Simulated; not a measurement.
# How long does r²SCAN take for SnGeNH2F?

SnGeNH2F has 6 atoms, and is taken here as neutral and with spin multiplicity 1. A run at the r²SCAN-D4/def2-SVP level (96 basis functions) needed 2.6 s, on 1 thread of an Intel Xeon Platinum 8259CL (Cascade Lake). Every run below took under ten seconds.

Neighbour distances include: Sn–F 2.06 Å, Sn–N 2.09 Å, Ge–N 1.84 Å, Ge–H 1.65 Å. Single points, run with an electronic-structure code. Each run used 1 thread of an Intel Xeon Platinum 8259CL (Cascade Lake).

| Method | Basis | Energy (hartree) | HOMO–LUMO gap (eV) | Wall time | Notes |
| --- | --- | --- | --- | --- | --- |
| r²SCAN-D4 | def2-SVP (96 functions) | −2446.75328 | 2.38 | 2.6 s | no search from other starts; core potential |
| HF | STO-3G (57 functions) | −8167.94478 | – | 1.5 s |  |

No cost ratio is given, since the runs differ in settings.

The r²SCAN-D4/def2-SVP run was launched with `dft run input.yaml --threads 1 --pin off --max-ram 2610MiB --events-out events.jsonl --progress --plain --runs-dir runs`.

Each time is the wall time of a single run on a host shared with other jobs, which makes it rough. The times of the program are those of a development build of December 2026. Unless noted, its times include a search for a lower state from other starts. The results hold for the settings shown, and need not be converged.
